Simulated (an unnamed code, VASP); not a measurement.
# AuB2: results and run times by method

The system is a crystal of composition AuB2. A run at the r²SCAN level (3 atoms, 2×2×1 k mesh) finished in 15 s in VASP, with 1 MPI rank on an AMD EPYC 7R13 (Zen 3).

Cell: 3 atoms, space group P6/mmm, edges of 3.012, 3.012 and 4.240 Å, angles of 90°, 90° and 120°, 11.11 Å³ per atom. Single points with forces and stress, run with VASP 6.6.1.

| Method | Basis | k mesh | Gap (eV) | Pressure (GPa) | Wall time | Hardware | Notes |
| --- | --- | --- | --- | --- | --- | --- | --- |
| PBE | PAW (Au, B), 500 eV | 9×9×6 | none | −1.0 | 26 s | 1 MPI rank, Intel Xeon Platinum 8488C (Sapphire Rapids) | spin-polarised; also populations and fields on a grid |
| r²SCAN | PAW (Au, B), 550 eV | 2×2×1 | none | 14.3 | 15 s | 1 MPI rank, AMD EPYC 7R13 (Zen 3) | no spin polarisation |

No ratio is drawn from the two times, since the runs differ in hardware and settings. The time of r²SCAN includes a first step with PBE, which took 3.0 s. A busy host probably lengthened the run of r²SCAN.

Starting cell: 3 atoms, space group P6/mmm, edges of 3.153, 3.153 and 3.534 Å, angles of 90°, 90° and 120°, 10.14 Å³ per atom. Relaxation of cell and atoms, run with the unnamed code. Further output: DOS, Bader charges, populations and fields on a grid. Settings: plane waves to 500 eV with fully relativistic PAW; a 7×7×5 k mesh; noncollinear spin; started from an earlier run; r²SCAN+SOC on 2 threads of an Arm Neoverse V2. Result: relaxed volume 10.96 Å³/atom, no gap.

Each step of the r²SCAN run was launched with `mpirun -np 1 vasp_std > vasp.out`.

Times are wall-clock times, each measured once on a shared host, where other jobs can slow it. The 2×2×1 mesh is coarse, and a denser one would cost more. Results belong to these settings; their convergence is not shown here.
